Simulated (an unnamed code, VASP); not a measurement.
# Timings for NaCu3O2: r²SCAN

The system is a crystal of composition NaCu3O2. A relaxation of cell and atoms at the r²SCAN+rVV10 level (6 atoms, 6×6×8 k mesh) finished in 40 min in VASP, with 1 MPI rank on an Intel Xeon (Emerald Rapids).

Starting cell: 6 atoms, space group P6/mmm, edges of 5.122, 5.122 and 3.093 Å, angles of 90°, 90° and 120°, 11.71 Å³ per atom. Relaxation of cell and atoms, run with VASP 6.6.1. Settings: plane waves to 660 eV with PAW (Cu, Na_pv, O); a 6×6×8 k mesh; no spin polarisation. r²SCAN+rVV10 took 40 min with 1 MPI rank on an Intel Xeon (Emerald Rapids). Result: relaxed volume 11.67 Å³/atom, no gap.

The time of r²SCAN+rVV10 includes a first relaxation with PBE, which took 8.6 min.

Starting cell: 6 atoms, space group P6/mmm, edges of 5.331, 5.331 and 3.213 Å, angles of 90°, 90° and 120°, 13.18 Å³ per atom. Relaxation of cell and atoms, run with the unnamed code. Further output: fields on a grid. Settings: plane waves to 420 eV with PAW; a 6×6×6 k mesh; no spin polarisation; PBEsol. Result: relaxed volume 11.71 Å³/atom, no gap.

Each step of the r²SCAN+rVV10 run was launched with `mpirun -np 1 vasp_std > vasp.out`.

Each time is the wall time of a single run on a shared host, where other jobs can slow it. Results belong to these settings; their convergence is not shown here.
